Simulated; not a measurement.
The cost of calculations on CH3FO2

CH3FO2 has 7 atoms, and is taken here with a charge of +1 and with spin multiplicity 2. A run at the CCSD(T)/def2-TZVPP level (166 basis functions) took 4.3 min, on 2 threads of an Arm Neoverse V1. Every run below took under five minutes.

Neighbour distances: C–F 1.36 Å, C–O 1.37 to 1.38 Å, O–H 0.96 to 0.97 Å, C–H 1.10 Å. Single points, run with an electronic-structure code. Settings: unrestricted. Each run used 2 threads of an Arm Neoverse V1.

Method     Basis                       Energy (hartree)  Correlation energy (hartree)  Wall time  Notes
PBE-D4     def2-TZVPP (166 functions)  −289.62586        –                             9.0 s
r²SCAN-D4  def2-TZVPP (166 functions)  −289.77975        –                             13 s
B3LYP-D4   def2-TZVPP (166 functions)  −289.91013        –                             5.0 s
PBE0-D4    def2-TZVPP (166 functions)  −289.60924        –                             5.0 s
ωB97M-V    def2-TZVPP (166 functions)  −289.81422        –                             32 s
B2PLYP     def2-TZVPP (166 functions)  −289.71276        –                             12 s       4 frozen orbitals
MP2        def2-QZVPP (318 functions)  −289.42996        −0.90774                      42 s       4 frozen orbitals
CCSD(T)    def2-TZVPP (166 functions)  −289.40702        −0.89764                      4.3 min    4 frozen orbitals

No ratio to PBE-D4/def2-TZVPP is drawn for the higher levels, because of different settings or searches for a lower state. The T1 diagnostic reaches 0.055, so coupled cluster is less dependable here than usual.

The CCSD(T)/def2-TZVPP run was launched with:
    dft run in.yaml --threads 2 --pin off --events-out ev --progress --plain --max-ram 4352MiB

Each time is the wall time of a single run on a shared host, where other jobs can slow it. The times of the program are those of a development build of December 2026. Unless noted, its times include a search for a lower state from other starts. The results hold for the settings shown, and need not be converged.
